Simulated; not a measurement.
# The cost of calculations on Hf2Bi

The system is a crystal of composition Hf2Bi. A run at the r²SCAN level (6 atoms, 10×10×6 k mesh) took 4.5 min, on 2 threads of an Arm Neoverse N1.

Cell: 6 atoms, space group C2/m, edges of 3.851, 5.778 and 7.346 Å, angles of 112.7°, 90° and 109.5°, 23.43 Å³ per atom. Single points with forces, stress, Bader charges and fields on a grid, computed with an electronic-structure code. Settings: plane waves to 500 eV with PAW; a 10×10×6 k mesh; no spin polarisation. Hardware for each run: 2 threads of an Arm Neoverse N1.

| Method | Gap (eV) | Pressure (GPa) | Largest force (eV/Å) | Wall time |
| --- | --- | --- | --- | --- |
| PBE | none | 2.0 | 0.141 | 3.4 min |
| r²SCAN | none | 0.3 | 0.078 | 4.5 min |

No ratio is drawn from the two times, since the runs differ in settings.

The r²SCAN run was launched with `dft run input.yaml --threads 2 --pin off --max-ram 4096MiB --backend cpu --events-out ev --progress --plain --runs-dir out`.

Times are wall-clock times, each measured once on a host shared with other jobs, which makes it rough. The program was a development build of December 2026, and later builds may differ in speed. The results hold for the settings shown, and need not be converged.
